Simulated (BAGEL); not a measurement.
# The cost of calculations on BGeNH5

BGeNH5 has 8 atoms, and is taken here with a charge of +1 and with spin multiplicity 1. A run at the B3LYP/cc-pVDZ level (80 basis functions) took 13 s in BAGEL, on 1 thread of an Intel Xeon Platinum 8259CL (Cascade Lake). Every run below took under a minute.

Neighbour distances: Ge–N 1.82 Å, B–N 1.34 Å, Ge–H 1.53 to 1.54 Å, B–H 1.21 Å. Single points, run with BAGEL 1.2.2. Settings: cc-pVDZ (80 functions); density fitting with qzvpp-jkfit. Each one ran with 1 thread of an Intel Xeon Platinum 8259CL (Cascade Lake).
- HF: 2.8 s; energy −2157.00214 hartree, HOMO–LUMO gap 10.28 eV
- B3LYP: 13 s; energy −2159.24412 hartree, HOMO–LUMO gap 2.66 eV
- PBE0: 11 s; energy −2158.81804 hartree, HOMO–LUMO gap 3.05 eV

No ratio to HF is drawn for B3LYP or PBE0, because of a very short run.

The B3LYP run was launched with `BAGEL_NUM_THREADS=1 BAGEL job.json > job.out`.

Times are wall-clock times, each measured once on a shared host, where other jobs can slow it. Results belong to these settings; their convergence is not shown here.
